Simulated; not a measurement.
# CH2BiF3 at 3 levels of theory: results, times and hardware

CH2BiF3 has 7 atoms, and is taken here as neutral and with spin multiplicity 3, which need not be its ground state. A run at the PBE0-D4/def2-TZVP level (186 basis functions) took 8.5 s, on 4 threads of an Intel Xeon at 2.5 GHz.

Neighbour distances: C–Bi 2.33 Å, C–F 1.34 to 1.35 Å, Bi–H 1.80 Å. Single points, computed with an electronic-structure code. Settings: def2-TZVP (186 functions); unrestricted; no search from other starts; core potential. Hardware for each run: 4 threads of an Intel Xeon at 2.5 GHz.

| Method | Energy (hartree) | Wall time | Notes |
| --- | --- | --- | --- |
| PBE-D4 | −553.14251 | 5.0 s | started from an earlier run |
| r²SCAN-D4 | −553.39477 | 9.6 s | started from an earlier run |
| PBE0-D4 | −553.10729 | 8.5 s |  |

No ratio to PBE-D4 is drawn for r²SCAN-D4 or PBE0-D4, because of different settings or a start from an earlier run.

The PBE0-D4 run was launched with `dft run in.yaml --threads 4 --pin off --events-out ev --progress --plain --max-ram 3916MiB`.

Times are wall-clock times, each measured once on a shared host, where other jobs can slow it. The program was a development build of December 2026, and later builds may differ in speed. Results belong to these settings; their convergence is not shown here.
